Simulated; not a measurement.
# The cost of calculations on Ge3Se3

Ge3Se3 has 6 atoms, and is taken here as neutral and with spin multiplicity 1. A run at the RPA@PBE/def2-TZVP level (288 basis functions) took 15 s, on 4 threads of an Arm Neoverse V2, building on an earlier run. Every run below took under a minute.

Neighbour distances: Ge–Se 2.41 to 2.66 Å, Ge–Ge 2.91 Å. Single points, computed with an electronic-structure code. Settings: no search from other starts. Each one ran with 4 threads of an Arm Neoverse V2.

| Method | Basis | Energy (hartree) | Correlation energy (hartree) | HOMO–LUMO gap (eV) | Dipole (D) | Wall time | Notes |
| --- | --- | --- | --- | --- | --- | --- | --- |
| PBE-D4 | def2-TZVP (288 functions) | −13433.90781 | – | 1.89 | 1.76 | 7.5 s | started from an earlier run; also forces |
| r²SCAN-D4 | def2-TZVP (288 functions) | −13435.83188 | – | 2.05 | – | 14 s | started from an earlier run |
| HF | 6-31G (162 functions) | −13423.63965 | – | 7.33 | – | 4.1 s |  |
| B3LYP-D4 | def2-TZVP (288 functions) | −13436.14601 | – | 2.96 | – | 15 s | started from an earlier run |
| PBE0-D4 | def2-TZVP (288 functions) | −13434.27195 | – | 3.27 | – | 19 s | started from an earlier run |
| ωB97X-V | def2-TZVP (288 functions) | −13434.61816 | – | 6.89 | – | 31 s | started from an earlier run |
| MP2 | def2-TZVP (288 functions) | −13427.31763 | −1.51395 | – | – | 21 s | 54 frozen orbitals; started from an earlier run |
| RPA@PBE | def2-TZVP (288 functions) | −13427.88068 | −2.21203 | – | – | 15 s | 54 frozen orbitals; started from an earlier run |

No ratio to PBE-D4/def2-TZVP is drawn for the higher levels, since the runs differ in settings.

The RPA@PBE/def2-TZVP run was launched with `dft run in.yaml --threads 4 --pin off --events-out ev --progress --plain --max-ram 8704MiB`.

Times are wall-clock times, each measured once on a host shared with other jobs, which makes it rough. The program was a development build of December 2026, and later builds may differ in speed. Results belong to these settings; their convergence is not shown here.
